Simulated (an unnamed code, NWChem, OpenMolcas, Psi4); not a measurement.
# BGeSiH4F: results and run times by method

BGeSiH4F has 8 atoms, and is taken here as neutral and with spin multiplicity 3, which need not be its ground state. A run at the CCSD(T)/def2-SVP level (98 basis functions) needed 47 s in the unnamed code, on 1 thread of an AMD EPYC 9R45 (Zen 5).

Neighbour distances include: B–Ge 1.92 Å, Si–F 1.59 Å, B–Si 1.85 Å, Ge–H 1.54 Å. Single points, computed with the unnamed code. Settings: def2-SVP (98 functions); unrestricted. Hardware for each run: 1 thread of an AMD EPYC 9R45 (Zen 5).

| Method | Energy (hartree) | Correlation energy (hartree) | Wall time | Notes |
| --- | --- | --- | --- | --- |
| BLYP | −2493.07417 | – | 5.4 s |  |
| PBE | −2492.45083 | – | 5.4 s |  |
| r²SCAN | −2492.97275 | – | 11 s |  |
| HF | −2490.22170 | – | 2.5 s |  |
| HSE06 | −2492.53207 | – | 7.5 s |  |
| PBE0 | −2492.54387 | – | 6.9 s |  |
| ωB97M-V | −2492.86844 | – | 53 s |  |
| PBE-QIDH | −2492.05976 | – | 9.9 s | 16 frozen orbitals |
| MP2 | −2490.79081 | −0.56911 | 2.5 s | 16 frozen orbitals |
| RPA@PBE | −2491.09845 | −0.92773 | 11 s | 16 frozen orbitals |
| CCSD(T) | −2490.84190 | −0.62020 | 47 s | 16 frozen orbitals |

No ratio to PBE is drawn for the higher levels, because of different settings or searches for a lower state. MP2 gives 92 % of the correlation energy of CCSD(T).

The geometry is the same as above. Single points, run with Psi4 1.11. Settings: def2-SVP (98 functions); unrestricted. Hardware for each run: 1 thread of an Intel Xeon 6975P-C (Granite Rapids).

| Method | Energy (hartree) | Dipole (D) | Notes |
| --- | --- | --- | --- |
| SVWN5 | −2487.80945 | 0.64 |  |
| r²SCAN | −2492.97253 | 0.58 | also forces |
| ωB97X-V | −2492.77234 | 0.49 |  |
| DSD-PBEP86 | −2491.70362 | – | 16 frozen orbitals; density fitting for correlation |

No ratio to SVWN5 is drawn for r²SCAN, ωB97X-V or DSD-PBEP86, because of different settings or possibly different loads on the hosts.

The geometry is the same as above. Single points, run with OpenMolcas 26.06. Settings: def2-SVP (98 functions); unrestricted. Each run used 1 thread of an Intel Xeon Platinum 8259CL (Cascade Lake).

| Method | Energy (hartree) | Dipole (D) |
| --- | --- | --- |
| PBE | −2492.45083 | 0.55 |
| r²SCAN | −2492.97265 | 0.58 |
| HF | −2490.22170 | 0.72 |
| B3LYP | −2493.12552 | 0.55 |

The geometry is the same as above. Single points, computed with NWChem 7.3.0. Settings: def2-SVP (98 functions); unrestricted. Each run used 1 thread of an Intel Xeon Platinum 8488C (Sapphire Rapids).

| Method | Energy (hartree) | Correlation energy (hartree) | Dipole (D) | Notes |
| --- | --- | --- | --- | --- |
| PBE | −2492.45083 | – | 0.55 |  |
| HF | −2490.22170 | – | 0.72 |  |
| B3LYP | −2493.12553 | – | 0.55 |  |
| MP2 | −2490.79081 | −0.56911 | – | 16 frozen orbitals |

With matching settings and hardware, B3LYP took about as long as PBE. No ratio to PBE is drawn for MP2, since the runs differ in settings.

The CCSD(T) run was launched with `dft run in.yaml --threads 1 --pin off --max-ram 3480MiB --events-out events.jsonl --progress --plain --runs-dir runs`.

Times are wall-clock times, each measured once on a host shared with other jobs, which makes it rough. The unnamed code was a development build of December 2026, and later builds may differ in speed. Unless noted, its times include a search for a lower state from other starts. The results hold for the settings shown, and need not be converged.
